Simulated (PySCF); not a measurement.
# C5H10GeSe: results and run times by method

C5H10GeSe (SMILES [SeH][CH2][GeH]1[CH2]C=C[CH2]1) has 17 atoms, and is taken here as neutral and with spin multiplicity 1. A run at the PBE0/def2-SVP level (184 basis functions) took 16 s in PySCF, on 1 thread of an AMD EPYC 7B13 (Zen 3). Every run below took under a minute.

Neighbour distances include: C–Se 1.96 Å, Ge–C 1.98 to 2.00 Å, C–C 1.32 to 1.50 Å, Se–H 1.45 Å. NMR calculation, computed with PySCF 2.14.0 (with in-house routines). Settings: pcSseg-1 (217 functions); density fitting. WP04 took 48 s on 1 thread of an AMD EPYC 7B13 (Zen 3). Result: mean C shielding 107.8 ppm, mean H shielding 29.27 ppm, HOMO–LUMO gap 5.62 eV.

The geometry is the same as above. Single point, run with PySCF 2.14.0 (with in-house routines). Settings: def2-SVP (184 functions); density fitting. PBE0 took 16 s on 1 thread of an AMD EPYC 7B13 (Zen 3). Result: energy −4673.60839 hartree, HOMO–LUMO gap 6.59 eV, dipole 1.23 D.

Times are wall-clock times, each measured once on a shared host, where other jobs can slow it. Results belong to these settings; their convergence is not shown here.
